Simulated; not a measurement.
How long does r²SCAN take for In2SbN3?

The system is a periodic cell of composition In2SbN3. A run at the r²SCAN level (6 atoms, 10×8×4 k mesh) took 3.3 min, on 1 thread of an Arm Neoverse V2. Every run below took under ten minutes.

Starting cell: 6 atoms, space group P1, edges of 4.230, 5.496 and 9.521 Å, angles of 95.8°, 92.5° and 111.2°, 34.09 Å³ per atom. Relaxation of cell and atoms, run with an electronic-structure code. Settings: plane waves to 420 eV with PAW; a 10×8×4 k mesh; no spin polarisation. PBE took 9.3 min on 3 threads of an Arm Neoverse V2. Result: relaxed volume 34.55 Å³/atom, gap 0.06 eV.

The cell is the same as at the start above. Single point with forces and stress, run with an electronic-structure code. Settings: plane waves to 500 eV with PAW; a 10×8×4 k mesh; no spin polarisation. r²SCAN took 3.3 min on 1 thread of an Arm Neoverse V2. Result: gap 0.19 eV, pressure −1.4 GPa, largest force 1.307 eV/Å.

The forces show that the atoms are well away from equilibrium.

The r²SCAN run was launched with:
    dft run input.yaml --threads 1 --pin off --max-ram 2560MiB --backend cpu --events-out ev --progress --plain --runs-dir out

Each time is the wall time of a single run on a host shared with other jobs, which makes it rough. The times of the program are those of a development build of December 2026. Gaps are read on the k mesh, which can miss the band edges. Results belong to these settings; their convergence is not shown here.
